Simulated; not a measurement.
# What PBEsol and HSE06 cost for YCu31O16

The system is a supercell of composition YCu31O16. A run at the HSE06 level (48 atoms, 1×1×1 shifted k mesh) needed 17 s, on one NVIDIA GB200 GPU and 8 threads of an Arm Neoverse V2. Every run below took under a minute.

Cell: 48 atoms, edges of 8.445 Å, angles of 90°, 12.55 Å³ per atom. Single point with forces, populations and analysis of states, computed with an electronic-structure code. Settings: plane waves to 420 eV with PAW; a 1×1×1 shifted k mesh; no spin polarisation; symmetry off. HSE06 took 17 s on one NVIDIA GB200 GPU and 8 threads of an Arm Neoverse V2. Result: gap 0.97 eV, largest force 0.297 eV/Å.

At one k point in this cell, the results of HSE06 may be off.

Starting cell: 48 atoms, edges of 8.445 Å, angles of 90°, 12.55 Å³ per atom. Its atoms' positions may differ from those above. Relaxation of the atoms, computed with an electronic-structure code. Further output: populations. Settings: plane waves to 420 eV with PAW; a 1×1×1 shifted k mesh; no spin polarisation; symmetry off. PBEsol took 8.7 s on one NVIDIA GB200 GPU and 8 threads of an Arm Neoverse V2. Result: gap 0.61 eV.

The HSE06 run was launched with `dft run in.yaml --threads 8 --pin off --max-ram 118750MiB --runs-dir r --events-out ev --progress --plain --backend cuda --devices 0, --max-vram 170GiB`.

Times are wall-clock times, each measured once on a host shared with other jobs, which makes it rough. Other jobs may have used the GPU too. The program was a development build of December 2026, and later builds may differ in speed. Gaps lie between the cell's highest filled and lowest empty level on the k mesh. The 1×1×1 mesh is coarse, and a denser one would cost more. Results belong to these settings; their convergence is not shown here.
